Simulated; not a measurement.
# How long does PBE0 take for C5H6BCl?

C5H6BCl (SMILES CC1=CB(Cl)C=C1) has 13 atoms, and is taken here as neutral and with spin multiplicity 3, which need not be its ground state. A run at the PBE0/def2-SVPD level (195 basis functions) took 11 s, on 2 threads of an Intel Xeon 6975P-C (Granite Rapids).

Neighbour distances: B–Cl 1.76 Å, C–C 1.35 to 1.52 Å, B–C 1.57 to 1.59 Å, C–H 1.10 to 1.11 Å. Single point, computed with an electronic-structure code. Settings: def2-SVPD (195 functions); unrestricted. PBE0 took 11 s on 2 threads of an Intel Xeon 6975P-C (Granite Rapids). Result: energy −678.43075 hartree.

Another geometry was used too. Neighbour distances: B–Cl 1.69 Å, C–C 1.34 to 1.49 Å, B–C 1.56 to 1.58 Å, C–H 1.08 to 1.09 Å. Single point, computed with an electronic-structure code. Settings: def2-SVP (132 functions); unrestricted; no search from other starts. r²SCAN-D4 took 3.9 s on 2 threads of an Intel Xeon 6975P-C (Granite Rapids). Result: energy −678.67217 hartree.

The PBE0/def2-SVPD run was launched with `dft run input.yaml --threads 2 --pin off --max-ram 5220MiB --events-out events.jsonl --progress --plain --runs-dir runs`.

Times are wall-clock times, each measured once on a shared host, where other jobs can slow it. The program was a development build of December 2026, and later builds may differ in speed. Unless noted, its times include a search for a lower state from other starts. The results hold for the settings shown, and need not be converged.
